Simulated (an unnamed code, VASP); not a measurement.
# PbGeBr6 at 2 levels of theory: results, times and hardware

The system is a periodic cell of composition PbGeBr6. A relaxation of cell and atoms at the r²SCAN+rVV10 level (8 atoms, 4×4×4 k mesh) needed 3.9 min in the unnamed code, on 4 threads of an Arm Neoverse V1.

Starting cell: 8 atoms, edges of 6.181, 6.181 and 9.574 Å, angles of 89.7°, 89.7° and 84.3°, 45.50 Å³ per atom. Relaxation of cell and atoms, computed with the unnamed code. Settings: plane waves to 500 eV with PAW; a 4×4×4 k mesh; no spin polarisation. r²SCAN+rVV10 took 3.9 min on 4 threads of an Arm Neoverse V1. Result: relaxed volume 45.70 Å³/atom, gap 1.66 eV.

The cell is the same as at the start above. Single point with forces and stress, run with VASP 6.6.1. Settings: plane waves to 500 eV with PAW (Br, Ge_d, Pb_d); a 4×4×2 k mesh; no spin polarisation; PBEsol. Result: gap 1.26 eV, pressure 0.0 GPa, largest force 0.009 eV/Å.

The r²SCAN+rVV10 run was launched with `dft run input.yaml --threads 4 --pin off --max-ram 4608MiB --backend cpu --events-out ev --progress --plain --runs-dir out`.

Each time is the wall time of a single run on a host shared with other jobs, which makes it rough. The unnamed code was a development build of December 2026, and later builds may differ in speed. Gaps are read on the k mesh, which can miss the band edges. The results hold for the settings shown, and need not be converged.
